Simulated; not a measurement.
# SiH3BrCl2: results and run times by method

SiH3BrCl2 has 7 atoms, and is taken here as neutral and with spin multiplicity 1. A run at the CCSD(T)/def2-TZVPP level (216 basis functions) finished in 80 s, on 4 threads of a virtual AMD Turin. Every run below took under five minutes.

Neighbour distances: Si–Br 2.62 Å, Si–Cl 2.02 to 2.07 Å, Br–H 1.84 Å, Si–H 1.46 to 1.68 Å. The geometry comes from a search for a transition state. Single points, computed with an electronic-structure code. Each run used 4 threads of a virtual AMD Turin.

| Method | Basis | Energy (hartree) | Correlation energy (hartree) | HOMO–LUMO gap (eV) | Wall time | Notes |
| --- | --- | --- | --- | --- | --- | --- |
| LDA | def2-TZVPP (216 functions) | −3778.22872 | – | – | 1.5 s |  |
| PBE-D4 | def2-TZVPP (216 functions) | −3785.02860 | – | – | 1.8 s |  |
| B97M-V | def2-TZVPP (216 functions) | −3785.15636 | – | – | 4.8 s |  |
| r²SCAN-D4 | def2-TZVPP (216 functions) | −3785.83681 | – | – | 2.7 s |  |
| HF | STO-3G (48 functions) | −3741.08846 | – | – | 0.30 s |  |
| B3LYP-D4 | def2-TZVPP (216 functions) | −3786.02213 | – | – | 2.9 s |  |
| PBE0-D4 | def2-TZVPP (216 functions) | −3785.21706 | – | 6.38 | 3.0 s |  |
| ωB97M-V | def2-TZVPP (216 functions) | −3785.71231 | – | – | 6.0 s |  |
| B2PLYP | def2-TZVPP (216 functions) | −3785.16108 | – | – | 4.3 s | 24 frozen orbitals |
| MP2 | def2-QZVPP (389 functions) | −3783.42434 | −1.19018 | – | 17 s | 24 frozen orbitals |
| RPA@PBE | def2-TZVPP (216 functions) | −3783.41292 | −1.32519 | – | 3.2 s | 24 frozen orbitals |
| CCSD(T) | def2-TZVPP (216 functions) | −3783.05095 | −0.90110 | – | 80 s | 24 frozen orbitals |

With matching settings and hardware, B2PLYP/def2-TZVPP took about 2.5 times as long as PBE-D4/def2-TZVPP, RPA@PBE/def2-TZVPP about 1.8 times and CCSD(T)/def2-TZVPP about 45 times. No ratio to PBE-D4/def2-TZVPP is drawn for MP2/def2-QZVPP, since the runs differ in settings.

The CCSD(T)/def2-TZVPP run was launched with `dft run in.yaml --threads 4 --pin off --events-out ev --progress --plain --max-ram 9574MiB`.

Each time is the wall time of a single run on a host shared with other jobs, which makes it rough. The program was a development build of December 2026, and later builds may differ in speed. Unless noted, its times include a search for a lower state from other starts. The results hold for the settings shown, and need not be converged.
